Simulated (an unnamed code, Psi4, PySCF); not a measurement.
# How long does CCSD(T) take for SnH2SO?

SnH2SO (SMILES [OH][Sn][SH]) has 5 atoms, and is taken here as neutral and with spin multiplicity 1. A run at the CCSD(T)/def2-TZVPP level (151 basis functions) finished in 18 s in the unnamed code, on 4 threads of an Arm Neoverse V1.

Neighbour distances: Sn–S 2.45 Å, Sn–O 1.98 Å, S–H 1.34 Å, O–H 0.96 Å. Single points, computed with the unnamed code. Settings: core potential. Hardware for each run: 4 threads of an Arm Neoverse V1.

| Method | Basis | Energy (hartree) | Correlation energy (hartree) | HOMO–LUMO gap (eV) | Dipole (D) | Wall time | Notes |
| --- | --- | --- | --- | --- | --- | --- | --- |
| LDA | def2-TZVPP (151 functions) | −686.78618 | – | 3.35 | – | 0.60 s |  |
| BLYP-D4 | def2-TZVPP (151 functions) | −688.98918 | – | 3.32 | – | 1.0 s |  |
| B97M-V | def2-TZVPP (151 functions) | −688.90871 | – | 3.64 | – | 4.1 s |  |
| r²SCAN-D4 | def2-TZVPP (151 functions) | −689.05368 | – | 3.77 | 0.32 | 2.5 s | also forces |
| HF | def2-mTZVPP (97 functions) | −687.00671 | – | – | 0.46 | 0.75 s | also forces |
| HSE06-D4 | def2-TZVPP (151 functions) | −688.81172 | – | 4.35 | – | 1.4 s |  |
| PBE0-D4 | def2-TZVPP (151 functions) | −688.82396 | – | 5.10 | – | 1.3 s |  |
| r²SCANh-D4 | def2-TZVPP (151 functions) | −689.03348 | – | 4.39 | – | 2.3 s |  |
| PBE-QIDH | def2-TZVPP (151 functions) | −688.52382 | – | – | – | 2.4 s | 10 frozen orbitals |
| MP2 | def2-QZVPP (269 functions) | −688.01821 | −0.98046 | – | – | 4.8 s | 10 frozen orbitals |
| RPA@PBE | def2-TZVPP (151 functions) | −688.07019 | −1.09834 | – | – | 3.1 s | 10 frozen orbitals |
| CCSD(T) | def2-TZVPP (151 functions) | −687.78894 | −0.76849 | – | – | 18 s | 10 frozen orbitals |

At the same numerical settings on the same kind of machine, PBE-QIDH/def2-TZVPP took about 2.4 times as long as BLYP-D4/def2-TZVPP, RPA@PBE/def2-TZVPP about 3.1 times and CCSD(T)/def2-TZVPP about 18 times. No ratio to BLYP-D4/def2-TZVPP is drawn for r²SCAN-D4/def2-TZVPP or MP2/def2-QZVPP, since the runs differ in settings.

Neighbour distances: Sn–S 2.45 Å, Sn–O 1.98 Å, S–H 1.34 Å, O–H 0.96 Å. Single points, run with PySCF 2.14.0. Settings: def2-TZVPP (151 functions); core potential. Each one ran with 1 thread of an Arm Neoverse V1.

| Method | Energy (hartree) | Correlation energy (hartree) | HOMO–LUMO gap (eV) | Dipole (D) | Notes |
| --- | --- | --- | --- | --- | --- |
| PBE-D4 | −688.79185 | – | 3.43 | 0.34 |  |
| r²SCAN-D4 | −689.05367 | – | 3.77 | 0.32 |  |
| M06-2X | −688.91948 | – | 6.84 | 0.49 |  |
| B2PLYP | −688.65447 | – | – | – | 10 frozen orbitals |
| MP2 | −687.75134 | −0.73089 | – | – | 10 frozen orbitals |

No ratio to PBE-D4 is drawn for the higher levels, since the runs differ in settings.

Neighbour distances: Sn–S 2.45 Å, Sn–O 1.98 Å, S–H 1.34 Å, O–H 0.96 Å. Single points, run with Psi4 1.11. Settings: density fitting; core potential. Each one ran with 2 threads of an Intel Xeon at 2.6 GHz (Ice Lake).

| Method | Basis | Energy (hartree) | Correlation energy (hartree) | HOMO–LUMO gap (eV) | Dipole (D) | Notes |
| --- | --- | --- | --- | --- | --- | --- |
| PBE-D4 | def2-TZVPP (151 functions) | −688.79191 | – | 3.42 | 0.34 |  |
| r²SCAN-D4 | def2-TZVPP (151 functions) | −689.05389 | – | 3.77 | 0.32 |  |
| B3LYP-D4 | def2-TZVPP (151 functions) | −689.13765 | – | 4.70 | 0.47 |  |
| MP2 | def2-QZVPP (269 functions) | −688.01781 | −0.98021 | – | – | 10 frozen orbitals; density fitting for correlation |
| CCSD(T) | def2-TZVPP (151 functions) | −687.78933 | −0.76900 | – | – | 10 frozen orbitals; density fitting for correlation |

No ratio to PBE-D4/def2-TZVPP is drawn for the higher levels, since the runs differ in settings.

The CCSD(T)/def2-TZVPP (unnamed code) run was launched with `dft run in.yaml --threads 4 --pin off --events-out ev --progress --plain --max-ram 10444MiB`.

Each time is the wall time of a single run on a shared host, where other jobs can slow it. The times of the unnamed code are those of a development build of December 2026. Unless noted, its times include a search for a lower state from other starts. Results belong to these settings; their convergence is not shown here.
